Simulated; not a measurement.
# CHClGaSi: results and run times by method

CHClGaSi (SMILES [Cl][GaH-]1[C]=[Si+]1) has 5 atoms, and is taken here as neutral and with spin multiplicity 2. A run at the r²SCAN-D4/def2-SVP level (87 basis functions) took 5.1 s, on 1 thread of an Intel Xeon 6975P-C (Granite Rapids). Every run below took under ten seconds.

Neighbour distances include: Ga–Cl 2.09 Å, Ga–Si 2.79 Å, Ga–C 2.01 Å, Si–C 1.75 Å. Single points, computed with an electronic-structure code. Settings: unrestricted. Each one ran with 1 thread of an Intel Xeon 6975P-C (Granite Rapids).
- r²SCAN-D4 (def2-SVP, 87 functions; no search from other starts): 5.1 s; energy −2712.55786 hartree
- HF (STO-3G, 42 functions): 5.4 s; energy −2679.05277 hartree

No ratio is drawn from the two times, since the runs differ in settings. ⟨S²⟩ of the unrestricted determinant reaches 2.12, against 0.75 for a pure spin state.

The r²SCAN-D4/def2-SVP run was launched with `dft run input.yaml --threads 1 --pin off --max-ram 2610MiB --events-out events.jsonl --progress --plain --runs-dir runs`.

Times are wall-clock times, each measured once on a shared host, where other jobs can slow it. The times of the program are those of a development build of December 2026. Unless noted, its times include a search for a lower state from other starts. The results hold for the settings shown, and need not be converged.
